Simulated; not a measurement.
The cost of calculations on CH4Al2Si

CH4Al2Si (SMILES [AlH2][C]#[Si][AlH2]) has 8 atoms, and is taken here as neutral and with spin multiplicity 1. A geometry optimisation at the PBE0-D4/def2-TZVP level (166 basis functions) needed 4.1 min, on 2 threads of an Arm Neoverse V1. Every run below took under five minutes.

Neighbour distances: Al–Si 2.39 Å, Si–C 1.72 Å, Al–C 1.92 Å, Al–H 1.56 to 1.57 Å. Single points, run with an electronic-structure code. Each run used 1 thread of an Intel Xeon 6975P-C (Granite Rapids).

Method     Basis                    Energy (hartree)  HOMO–LUMO gap (eV)  Wall time  Notes
r²SCAN-D4  def2-SVP (88 functions)  −814.33765        2.11                1.2 s      no search from other starts
HF         STO-3G (36 functions)    −803.12573        –                   0.16 s

No cost ratio is given, since the runs differ in settings.

Neighbour distances at the start: Al–Si 2.39 Å, Si–C 1.72 Å, Al–C 1.92 Å, Al–H 1.56 to 1.57 Å. Geometry optimisation, computed with an electronic-structure code. Settings: def2-TZVP (166 functions). PBE0-D4 took 4.1 min on 2 threads of an Arm Neoverse V1. Result: energy −814.43704 hartree, dipole 2.11 D.

The PBE0-D4/def2-TZVP run was launched with:
    dft run in.yaml --threads 2 --pin off --events-out ev --progress --plain --max-ram 4352MiB

Each time is the wall time of a single run on a host shared with other jobs, which makes it rough. The program was a development build of December 2026, and later builds may differ in speed. Unless noted, its times include a search for a lower state from other starts. Results belong to these settings; their convergence is not shown here.
